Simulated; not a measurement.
# How long does r²SCAN take for CH2Al2ClF?

CH2Al2ClF has 7 atoms, and is taken here as neutral and with spin multiplicity 1. A run at the r²SCAN-D4/def2-SVP level (92 basis functions) finished in 4.8 s, on 1 thread of an Intel Xeon at 2.5 GHz (Skylake/Cascade Lake). Every run below took under ten seconds.

Neighbour distances include: Al–Cl 2.04 Å, Al–Al 2.63 Å, Al–F 1.70 Å, Al–C 1.89 Å. Single points, computed with an electronic-structure code. Each run used 1 thread of an Intel Xeon at 2.5 GHz (Skylake/Cascade Lake).
- r²SCAN-D4 (def2-SVP, 92 functions; no search from other starts): 4.8 s; energy −1083.68292 hartree
- HF (STO-3G, 39 functions): 0.68 s; energy −1069.16177 hartree

No ratio is drawn from the two times, since the runs differ in settings.

The r²SCAN-D4/def2-SVP run was launched with `dft run input.yaml --threads 1 --pin off --max-ram 2610MiB --events-out events.jsonl --progress --plain --runs-dir runs`.

Times are wall-clock times, each measured once on a shared host, where other jobs can slow it. The times of the program are those of a development build of December 2026. Unless noted, its times include a search for a lower state from other starts. The results hold for the settings shown, and need not be converged.
